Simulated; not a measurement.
# C3H4BLi: results and run times by method

C3H4BLi has 9 atoms, and is taken here as neutral and with spin multiplicity 1. A run at the r²SCAN-D4/def2-SVP level (85 basis functions) needed 5.1 s, on 2 threads of an AMD EPYC (Zen 3).

Neighbour distances include: C–C 1.22 to 1.47 Å, B–C 1.56 to 1.91 Å, Li–C 1.85 Å, C–H 1.09 Å. Single points, run with an electronic-structure code. Each run used 2 threads of an AMD EPYC (Zen 3).
- r²SCAN-D4 (def2-SVP, 85 functions; no search from other starts): 5.1 s; energy −148.80051 hartree
- HF (STO-3G, 29 functions): 0.80 s; energy −146.14042 hartree

No ratio is drawn from the two times, since the runs differ in settings.

The r²SCAN-D4/def2-SVP run was launched with `dft run input.yaml --threads 2 --pin off --max-ram 4350MiB --events-out events.jsonl --progress --plain --runs-dir runs`.

Each time is the wall time of a single run on a shared host, where other jobs can slow it. The program was a development build of December 2026, and later builds may differ in speed. Unless noted, its times include a search for a lower state from other starts. The results hold for the settings shown, and need not be converged.
